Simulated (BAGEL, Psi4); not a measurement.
# Timings for BNH3O2: HF and B3LYP

BNH3O2 has 7 atoms, and is taken here with a charge of +1 and with spin multiplicity 1. A run at the B3LYP-D3(BJ)/cc-pVDZ level (71 basis functions) took 23 s in Psi4, on 1 thread of an Intel Xeon at 2.5 GHz (Skylake/Cascade Lake). Every run below took under a minute.

Neighbour distances: B–O 1.36 to 1.38 Å, B–N 1.48 Å, O–H 0.97 Å, N–H 1.03 Å. Single point, run with Psi4 1.11. Settings: cc-pVDZ (71 functions); density fitting. B3LYP-D3(BJ) took 23 s on 1 thread of an Intel Xeon at 2.5 GHz (Skylake/Cascade Lake). Result: energy −231.51450 hartree, HOMO–LUMO gap 1.62 eV.

A busy host probably lengthened the run of B3LYP-D3(BJ).

Another geometry was used too. Neighbour distances: B–O 1.35 to 1.38 Å, B–N 1.40 Å, O–H 0.96 Å, N–H 1.00 Å. Single point, run with BAGEL 1.2.2. Settings: 6-31G* (62 functions); density fitting with cc-pvtz-jkfit. HF took 0.84 s on 1 thread of an Arm Neoverse V1. Result: energy −230.24527 hartree, HOMO–LUMO gap 9.67 eV.

The B3LYP-D3(BJ)/cc-pVDZ run was launched with `python run.py`.

Each time is the wall time of a single run on a host shared with other jobs, which makes it rough. The results hold for the settings shown, and need not be converged.
